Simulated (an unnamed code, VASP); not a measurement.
# AuAgZn2 at 3 levels of theory: results, times and hardware

The system is a crystal of composition AuAgZn2. A run at the HSE06 level (4 atoms, 3×3×3 k mesh) finished in VASP, with 1 MPI rank on an AMD EPYC 9R14 (Zen 4).

Starting cell: 4 atoms, space group Fm-3m, edges of 4.503 Å, angles of 60°, 16.15 Å³ per atom. Relaxations of cell and atoms, run with the unnamed code. Settings: a 12×12×12 k mesh; no spin polarisation.
- PBE (plane waves to 420 eV with PAW): 31 s on 1 thread of an Arm Neoverse V2; relaxed volume 16.11 Å³/atom, no gap
- r²SCAN (plane waves to 500 eV with PAW): 2.2 min on 1 thread of an Arm Neoverse V1; relaxed volume 15.51 Å³/atom, no gap

No cost ratio is given, since the runs differ in hardware and settings.

Another cell: 4 atoms, space group Fm-3m, edges of 4.436 Å, angles of 60°, 15.43 Å³ per atom. Single point, run with VASP 6.6.1. Settings: plane waves to 400 eV with PAW (Ag, Au, Zn); a 3×3×3 k mesh; no spin polarisation; HSE06 with 1 MPI rank on an AMD EPYC 9R14 (Zen 4). Result: no gap, pressure 1.5 GPa.

HSE06 includes a first step with PBE.

Each step of the HSE06 run was launched with `mpirun -np 1 vasp_std > vasp.out`.

Each time is the wall time of a single run on a host shared with other jobs, which makes it rough. The times of the unnamed code are those of a development build of December 2026. The 3×3×3 mesh is coarse, and a denser one would cost more. The results hold for the settings shown, and need not be converged.
